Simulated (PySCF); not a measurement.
# Timings for C11H14S: PW91 and PBE0

C11H14S (SMILES CC(C)c1ccc2c(c1)C(S)C2) has 26 atoms, and is taken here as neutral and with spin multiplicity 1. An NMR calculation at the PBE0/6-31G* level (200 basis functions) finished in 50 s in PySCF, on 1 thread of an Arm Neoverse V1.

Neighbour distances: C–S 1.83 Å, C–C 1.37 to 1.55 Å, S–H 1.33 Å, C–H 1.08 to 1.10 Å. NMR calculations, computed with PySCF 2.14.0 (with in-house routines). Settings: 6-31G* (200 functions); density fitting. Each run used 1 thread of an Arm Neoverse V1.
- PW91: 85 s; mean C shielding 107.9 ppm, mean H shielding 29.12 ppm, HOMO–LUMO gap 4.20 eV
- PBE0: 50 s; mean C shielding 111.4 ppm, mean H shielding 29.18 ppm, HOMO–LUMO gap 6.29 eV

At the same numerical settings on the same kind of machine, PBE0 took about 0.59 times as long as PW91. A ratio under one can come from fewer iterations or a quieter host.

Times are wall-clock times, each measured once on a shared host, where other jobs can slow it. Results belong to these settings; their convergence is not shown here.
